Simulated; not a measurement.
What HF and r²SCAN cost for BSi2H3

BSi2H3 (SMILES [Si]=B[SiH3]) has 6 atoms, and is taken here as neutral and with spin multiplicity 3, which need not be its ground state. A run at the r²SCAN-D4/def2-SVP level (65 basis functions) needed 9.2 s, on 1 thread of an Intel Xeon at 2.5 GHz (Skylake/Cascade Lake). Every run below took under ten seconds.

Neighbour distances: B–Si 1.85 to 1.92 Å, Si–H 1.48 to 1.49 Å. Single points, run with an electronic-structure code. Settings: unrestricted. Each run used 1 thread of an Intel Xeon at 2.5 GHz (Skylake/Cascade Lake).

Method     Basis                    Energy (hartree)  Wall time  Notes
r²SCAN-D4  def2-SVP (65 functions)  −605.21930        9.2 s      no search from other starts
HF         STO-3G (26 functions)    −597.15868        5.8 s

No cost ratio is given, since the runs differ in settings. A busy host probably lengthened the runs of r²SCAN-D4/def2-SVP and HF/STO-3G.

The r²SCAN-D4/def2-SVP run was launched with:
    dft run input.yaml --threads 1 --pin off --max-ram 2610MiB --events-out events.jsonl --progress --plain --runs-dir runs

Times are wall-clock times, each measured once on a shared host, where other jobs can slow it. The program was a development build of December 2026, and later builds may differ in speed. Unless noted, its times include a search for a lower state from other starts. Results belong to these settings; their convergence is not shown here.
